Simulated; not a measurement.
# The cost of calculations on CH2AlBO

CH2AlBO has 6 atoms, and is taken here as neutral and with spin multiplicity 1. A run at the CCSD(T)/def2-TZVPP level (163 basis functions) finished in 18 s, on 2 threads of an Arm Neoverse V2. Every run below took under a minute.

Neighbour distances: Al–B 2.03 Å, C–O 1.13 Å, Al–H 1.59 Å, B–H 1.20 Å. No bond of normal length joins AlBH2 and CO, which come within 2.44 Å. Single points, computed with an electronic-structure code. Settings: def2-TZVPP (163 functions). Hardware for each run: 2 threads of an Arm Neoverse V2.

| Method | Energy (hartree) | Correlation energy (hartree) | HOMO–LUMO gap (eV) | Wall time | Notes |
| --- | --- | --- | --- | --- | --- |
| PBE-D4 | −381.39738 | – | – | 1.4 s |  |
| r²SCAN-D4 | −381.59080 | – | – | 2.8 s |  |
| B3LYP-D4 | −381.74121 | – | – | 1.6 s |  |
| PBE0-D4 | −381.41844 | – | 2.26 | 1.6 s |  |
| ωB97M-V | −381.64153 | – | – | 5.5 s |  |
| CCSD(T) | −380.99443 | −0.58378 | – | 18 s | 8 frozen orbitals |

With matching settings and hardware, r²SCAN-D4 took about 2.1 times as long as PBE-D4, ωB97M-V about 4.1 times and CCSD(T) about 13 times.

The CCSD(T) run was launched with `dft run in.yaml --threads 2 --pin off --events-out ev --progress --plain --max-ram 4352MiB`.

Times are wall-clock times, each measured once on a host shared with other jobs, which makes it rough. The program was a development build of December 2026, and later builds may differ in speed. Unless noted, its times include a search for a lower state from other starts. The results hold for the settings shown, and need not be converged.
